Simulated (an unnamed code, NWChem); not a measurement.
# CH8GeOSi at 13 levels of theory: results, times and hardware

CH8GeOSi (SMILES C[SiH2][O][GeH3]) has 12 atoms, and is taken here as neutral and with spin multiplicity 1. A run at the CCSD(T)/def2-TZVPP level (264 basis functions) needed 4.0 min in the unnamed code, on 4 threads of an Arm Neoverse V2.

Neighbour distances include: Ge–O 1.77 Å, Si–O 1.64 Å, Si–C 1.86 Å, Ge–H 1.53 to 1.54 Å. Single points, computed with the unnamed code. Hardware for each run: 4 threads of an Arm Neoverse V2.

| Method | Basis | Energy (hartree) | Correlation energy (hartree) | HOMO–LUMO gap (eV) | Dipole (D) | Wall time | Notes |
| --- | --- | --- | --- | --- | --- | --- | --- |
| LDA | def2-TZVPP (264 functions) | −2479.46956 | – | 5.75 | – | 1.4 s |  |
| BLYP-D4 | def2-TZVPP (264 functions) | −2484.78188 | – | 6.03 | – | 2.2 s |  |
| B97M-V | def2-TZVPP (264 functions) | −2484.28374 | – | 6.63 | – | 11 s |  |
| r²SCAN-D4 | def2-TZVPP (264 functions) | −2484.66447 | – | 6.68 | 0.46 | 5.5 s | also forces |
| BHLYP-D4 | def2-TZVPP (264 functions) | −2484.69323 | – | 10.56 | – | 3.7 s |  |
| HSE06-D4 | def2-TZVPP (264 functions) | −2484.23368 | – | 7.52 | – | 3.9 s |  |
| PBE0-D4 | def2-TZVPP (264 functions) | −2484.24693 | – | 8.30 | – | 3.4 s |  |
| B2PLYP | def2-TZVPP (264 functions) | −2484.18250 | – | – | – | 6.0 s | 16 frozen orbitals |
| MP2 | def2-QZVPP (513 functions) | −2482.99083 | −1.10642 | – | – | 26 s | 16 frozen orbitals |
| RPA@PBE | def2-TZVPP (264 functions) | −2483.10410 | −1.34746 | – | – | 5.5 s | 16 frozen orbitals |
| CCSD(T) | def2-TZVPP (264 functions) | −2482.70202 | −0.87556 | – | – | 4.0 min | 16 frozen orbitals |

At the same numerical settings on the same kind of machine, B2PLYP/def2-TZVPP took about 4.5 times as long as LDA/def2-TZVPP, RPA@PBE/def2-TZVPP about 4.1 times and CCSD(T)/def2-TZVPP about 180 times. No ratio to LDA/def2-TZVPP is drawn for r²SCAN-D4/def2-TZVPP or MP2/def2-QZVPP, since the runs differ in settings.

Neighbour distances include: Ge–O 1.77 Å, Si–O 1.64 Å, Si–C 1.86 Å, Ge–H 1.53 to 1.54 Å. Single points with forces, run with NWChem 7.3.0.

| Method | Basis | Energy (hartree) | HOMO–LUMO gap (eV) | Dipole (D) | Hardware | Notes |
| --- | --- | --- | --- | --- | --- | --- |
| SVWN5 | 6-31G** (118 functions) | −2479.10426 | – | 0.41 | 1 thread, Intel Xeon Platinum 8488C (Sapphire Rapids) |  |
| B3LYP | 6-31G* (100 functions) | −2484.45758 | 7.80 | 0.50 | 1 thread, Intel Xeon 6975P-C (Granite Rapids) | Cartesian functions |

The CCSD(T)/def2-TZVPP run was launched with `dft run in.yaml --threads 4 --pin off --events-out ev --progress --plain --max-ram 10444MiB`.

Each time is the wall time of a single run on a shared host, where other jobs can slow it. The unnamed code was a development build of December 2026, and later builds may differ in speed. Unless noted, its times include a search for a lower state from other starts. Results belong to these settings; their convergence is not shown here.
